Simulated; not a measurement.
C6H15Ga: results and run times by method

C6H15Ga has 22 atoms, and is taken here as neutral and with spin multiplicity 1. A run at the RPA@PBE/def2-TZVP level (324 basis functions) needed 15 s, on 4 threads of an Arm Neoverse V2, building on an earlier run. Every run below took under a minute.

Neighbour distances: Ga–C 1.99 to 2.01 Å, C–C 1.53 to 1.54 Å, C–H 1.11 to 1.12 Å. Single points, run with an electronic-structure code. Settings: def2-TZVP (324 functions); no search from other starts; started from an earlier run. Each run used 4 threads of an Arm Neoverse V2.

Method     Energy (hartree)  Correlation energy (hartree)  HOMO–LUMO gap (eV)  Dipole (D)  Wall time  Notes
PBE-D4     −2161.98956       –                             4.33                0.39        6.0 s      also forces
r²SCAN-D4  −2162.45336       –                             4.80                –           9.5 s
B3LYP-D4   −2162.70665       –                             5.86                –           8.5 s
LC-ωPBE    −2162.22214       –                             11.09               –           6.5 s
PBE0-D4    −2162.07551       –                             6.33                –           11 s
B2PLYP     −2161.99776       –                             –                   –           15 s       15 frozen orbitals
MP2        −2160.53492       −1.26681                      –                   –           9.5 s      15 frozen orbitals
RPA@PBE    −2161.28603       −2.10082                      –                   –           15 s       15 frozen orbitals

No ratio to PBE-D4 is drawn for the higher levels, since the runs differ in settings.

The RPA@PBE run was launched with:
    dft run in.yaml --threads 4 --pin off --events-out ev --progress --plain --max-ram 4787MiB

Each time is the wall time of a single run on a host shared with other jobs, which makes it rough. The program was a development build of December 2026, and later builds may differ in speed. The results hold for the settings shown, and need not be converged.
